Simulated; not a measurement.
# Timings for CuAlBr4: PBEsol and r²SCAN

The system is a crystal of composition CuAlBr4. A relaxation of cell and atoms at the r²SCAN+rVV10 level (6 atoms, 6×6×6 k mesh) needed 5.7 min, on 2 threads of an Intel Xeon at 2.5 GHz (Skylake/Cascade Lake).

Starting cell: 6 atoms, space group F-43m, edges of 6.098 Å, angles of 60°, 26.72 Å³ per atom. Relaxation of cell and atoms, run with an electronic-structure code. Settings: plane waves to 500 eV with PAW; a 6×6×6 k mesh; no spin polarisation. r²SCAN+rVV10 took 5.7 min on 2 threads of an Intel Xeon at 2.5 GHz (Skylake/Cascade Lake). Result: relaxed volume 29.25 Å³/atom, no gap.

Starting cell: 6 atoms, space group P1, edges of 6.120, 6.122 and 6.125 Å, angles of 58.3°, 59.6° and 59.7°, 26.53 Å³ per atom. Relaxation of cell and atoms, computed with an electronic-structure code. Settings: plane waves to 420 eV with PAW; a 4×4×4 k mesh; no spin polarisation. PBEsol took 10 min on 2 threads of an Intel Xeon at 2.5 GHz (Skylake/Cascade Lake). Result: relaxed volume 33.38 Å³/atom, gap 2.53 eV.

The r²SCAN+rVV10 run was launched with `dft run input.yaml --threads 2 --pin off --max-ram 2211MiB --backend cpu --events-out ev --progress --plain --runs-dir out`.

Times are wall-clock times, each measured once on a host shared with other jobs, which makes it rough. The times of the program are those of a development build of December 2026. Gaps are read on the k mesh, which can miss the band edges. The results hold for the settings shown, and need not be converged.
